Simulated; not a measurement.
How long does PBE0 take for GaH3OClF?

GaH3OClF has 7 atoms, and is taken here as neutral and with spin multiplicity 1. A geometry optimisation at the PBE0-D4/def2-SVP level (93 basis functions) finished in 29 s, on 2 threads of an Arm Neoverse V1. Every run below took under a minute.

Neighbour distances at the start: Ga–Cl 2.14 Å, Ga–F 1.73 Å, Ga–H 1.54 Å, O–H 0.96 to 0.98 Å. No bond of normal length joins GaHClF and H2O, which come within 2.12 Å. Geometry optimisation, run with an electronic-structure code. Settings: def2-SVP (93 functions). PBE0-D4 took 29 s on 2 threads of an Arm Neoverse V1. Result: energy −2560.94184 hartree, dipole 3.16 D.

Neighbour distances at the start: Ga–Cl 2.17 Å, Ga–F 1.74 Å, Ga–H 1.56 Å, O–H 0.98 to 0.99 Å. No bond of normal length joins GaHClF and H2O, which come within 2.12 Å. Geometry optimisation, run with an electronic-structure code. Settings: def2-SVP (93 functions). revPBE-D4 took 13 s on 2 threads of an Arm Neoverse V1. Result: energy −2561.23548 hartree, dipole 4.38 D.

The PBE0-D4 run was launched with:
    dft run input.yaml --threads 2 --pin off --max-ram 3072MiB --backend cpu --events-out ev --progress --plain --runs-dir out

Times are wall-clock times, each measured once on a shared host, where other jobs can slow it. The program was a development build of December 2026, and later builds may differ in speed. Unless noted, its times include a search for a lower state from other starts. The results hold for the settings shown, and need not be converged.
